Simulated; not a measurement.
# The cost of calculations on C6H7BO

C6H7BO (SMILES C=CB1C=CC=C1O) has 15 atoms, and is taken here as neutral and with spin multiplicity 1. A run at the r²SCAN-D4/def2-SVP level (147 basis functions) finished in 5.7 s, on 2 threads of an Intel Xeon at 2.5 GHz (Skylake/Cascade Lake). Every run below took under ten seconds.

Neighbour distances include: C–O 1.36 Å, C–C 1.34 to 1.47 Å, B–C 1.54 to 1.61 Å, O–H 0.97 Å. Single points, computed with an electronic-structure code. Each one ran with 2 threads of an Intel Xeon at 2.5 GHz (Skylake/Cascade Lake).
- r²SCAN-D4 (def2-SVP, 147 functions; no search from other starts): 5.7 s; energy −332.41108 hartree, HOMO–LUMO gap 1.42 eV
- HF (STO-3G, 47 functions): 1.0 s; energy −326.61447 hartree

No cost ratio is given, since the runs differ in settings.

The r²SCAN-D4/def2-SVP run was launched with `dft run input.yaml --threads 2 --pin off --max-ram 5220MiB --events-out events.jsonl --progress --plain --runs-dir runs`.

Times are wall-clock times, each measured once on a shared host, where other jobs can slow it. The times of the program are those of a development build of December 2026. Unless noted, its times include a search for a lower state from other starts. Results belong to these settings; their convergence is not shown here.
